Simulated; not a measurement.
What PBE and r²SCAN cost for LaAuGe

The system is a crystal of composition LaAuGe. A run at the r²SCAN level (6 atoms, 5×5×3 k mesh) finished in 21 s, on 1 thread of an Arm Neoverse V2.

Starting cell: 6 atoms, space group P6_3mc, edges of 4.468, 4.468 and 8.171 Å, angles of 90°, 90° and 120°, 23.54 Å³ per atom. Relaxation of cell and atoms, run with an electronic-structure code. Settings: plane waves to 420 eV with PAW; a 5×5×3 k mesh; no spin polarisation. PBE took 73 s on 1 thread of an Intel Xeon Platinum 8259CL (Cascade Lake). Result: relaxed volume 24.13 Å³/atom, no gap.

Another cell: 6 atoms, space group P6_3mc, edges of 4.555, 4.555 and 8.104 Å, angles of 90°, 90° and 60°, 24.27 Å³ per atom. Single point with forces, stress and fields on a grid, run with an electronic-structure code. Settings: plane waves to 500 eV with PAW; a 5×5×3 k mesh; no spin polarisation. r²SCAN took 21 s on 1 thread of an Arm Neoverse V2. Result: no gap, pressure −1.9 GPa, largest force 0.065 eV/Å.

The r²SCAN run was launched with:
    dft run input.yaml --threads 1 --pin off --max-ram 2560MiB --backend cpu --events-out ev --progress --plain --runs-dir out

Each time is the wall time of a single run on a shared host, where other jobs can slow it. The program was a development build of December 2026, and later builds may differ in speed. Results belong to these settings; their convergence is not shown here.
